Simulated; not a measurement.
# The cost of calculations on CH5SSi

CH5SSi (SMILES C[SiH2][S-]) has 8 atoms, and is taken here with a charge of −1 and with spin multiplicity 1. A run at the CCSD(T)/def2-TZVPPD level (221 basis functions) finished in 62 s, on 2 threads of an Arm Neoverse V2. Every run below took under five minutes.

Neighbour distances: Si–S 2.04 Å, Si–C 1.90 Å, Si–H 1.52 Å, C–H 1.09 to 1.10 Å. Single points, computed with an electronic-structure code. Settings: def2-TZVPPD (221 functions). Hardware for each run: 2 threads of an Arm Neoverse V2.

| Method | Energy (hartree) | Correlation energy (hartree) | HOMO–LUMO gap (eV) | Wall time | Notes |
| --- | --- | --- | --- | --- | --- |
| PBE-D4 | −728.55210 | – | – | 2.2 s |  |
| r²SCAN-D4 | −728.85255 | – | – | 4.7 s |  |
| B3LYP-D4 | −728.98776 | – | – | 3.4 s |  |
| PBE0-D4 | −728.62232 | – | 4.87 | 3.1 s |  |
| ωB97M-V | −728.85581 | – | – | 11 s |  |
| CCSD(T) | −727.92105 | −0.56564 | – | 62 s | 11 frozen orbitals |

On like hardware and at like settings, r²SCAN-D4 took about 2.1 times as long as PBE-D4, ωB97M-V about 4.9 times and CCSD(T) about 28 times.

The CCSD(T) run was launched with `dft run in.yaml --threads 2 --pin off --events-out ev --progress --plain --max-ram 4352MiB`.

Each time is the wall time of a single run on a shared host, where other jobs can slow it. The times of the program are those of a development build of December 2026. Unless noted, its times include a search for a lower state from other starts. The results hold for the settings shown, and need not be converged.
